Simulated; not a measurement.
# What BLYP and CCSD(T) cost for CH7AlSiSn

CH7AlSiSn (SMILES [SiH3][SnH]1[CH2][AlH]1) has 11 atoms, and is taken here as neutral and with spin multiplicity 1. A run at the CCSD(T)/def2-TZVPP level (263 basis functions) finished in 2.6 min, on 4 threads of an Arm Neoverse V2. Every run below took under five minutes.

Neighbour distances include: Sn–Si 2.55 Å, Al–Sn 2.55 Å, Sn–C 2.27 Å, Al–C 1.92 Å. Single points, computed with an electronic-structure code. Settings: core potential. Hardware for each run: 4 threads of an Arm Neoverse V2.

| Method | Basis | Energy (hartree) | Correlation energy (hartree) | HOMO–LUMO gap (eV) | Dipole (D) | Wall time | Notes |
| --- | --- | --- | --- | --- | --- | --- | --- |
| BLYP-D4 | def2-TZVPP (263 functions) | −788.44644 | – | 2.37 | – | 2.2 s |  |
| revPBE-D4 | def2-TZVPP (263 functions) | −788.45968 | – | 2.43 | – | 2.1 s |  |
| B97M-V | def2-TZVPP (263 functions) | −788.38788 | – | 2.68 | – | 8.0 s |  |
| r²SCAN-D4 | def2-TZVPP (263 functions) | −788.51719 | – | 2.79 | 1.25 | 4.9 s | also forces |
| HSE06-D4 | def2-TZVPP (263 functions) | −788.22126 | – | 3.24 | – | 3.5 s |  |
| LC-ωPBE | def2-TZVPP (263 functions) | −788.34305 | – | 8.26 | – | 2.7 s |  |
| PBE0-D4 | def2-TZVPP (263 functions) | −788.23891 | – | 3.98 | – | 3.0 s |  |
| PBE-QIDH | def2-TZVPP (263 functions) | −787.85268 | – | – | – | 6.0 s | 15 frozen orbitals |
| MP2 | def2-QZVPP (489 functions) | −787.08223 | −0.94951 | – | – | 19 s | 15 frozen orbitals |
| RPA@PBE | def2-TZVPP (263 functions) | −787.23899 | −1.18715 | – | – | 7.0 s | 15 frozen orbitals |
| CCSD(T) | def2-TZVPP (263 functions) | −786.89411 | −0.78042 | – | – | 2.6 min | 15 frozen orbitals |

At the same numerical settings on the same kind of machine, PBE-QIDH/def2-TZVPP took about 2.7 times as long as BLYP-D4/def2-TZVPP, RPA@PBE/def2-TZVPP about 3.1 times and CCSD(T)/def2-TZVPP about 69 times. No ratio to BLYP-D4/def2-TZVPP is drawn for r²SCAN-D4/def2-TZVPP or MP2/def2-QZVPP, since the runs differ in settings.

The CCSD(T)/def2-TZVPP run was launched with `dft run in.yaml --threads 4 --pin off --events-out ev --progress --plain --max-ram 10444MiB`.

Times are wall-clock times, each measured once on a shared host, where other jobs can slow it. The times of the program are those of a development build of December 2026. Unless noted, its times include a search for a lower state from other starts. The results hold for the settings shown, and need not be converged.
